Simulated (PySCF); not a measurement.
C6H9FO2 at 2 levels of theory: results, times and hardware

C6H9FO2 (SMILES FC1(C2CC2)COCO1) has 18 atoms, and is taken here as neutral and with spin multiplicity 1. An NMR calculation at the PBE0/pcSseg-1 level (198 basis functions) needed 57 s in PySCF, on 1 thread of an Arm Neoverse N1.

Neighbour distances: C–F 1.39 Å, C–O 1.38 to 1.41 Å, C–C 1.50 to 1.54 Å, C–H 1.09 to 1.11 Å. NMR calculations, computed with PySCF 2.14.0 (with in-house routines). Settings: pcSseg-1 (198 functions); density fitting. Each one ran with 1 thread of an Arm Neoverse N1.

Method   Mean C shielding (ppm)  Mean H shielding (ppm)  HOMO–LUMO gap (eV)  Wall time  Notes
PBE0     132.4                   28.81                   9.34                57 s       continuum solvent, dichloromethane
ωB97X-D  132.2                   29.06                   12.90               71 s

No cost ratio is given, since the runs differ in settings.

Times are wall-clock times, each measured once on a host shared with other jobs, which makes it rough. The results hold for the settings shown, and need not be converged.
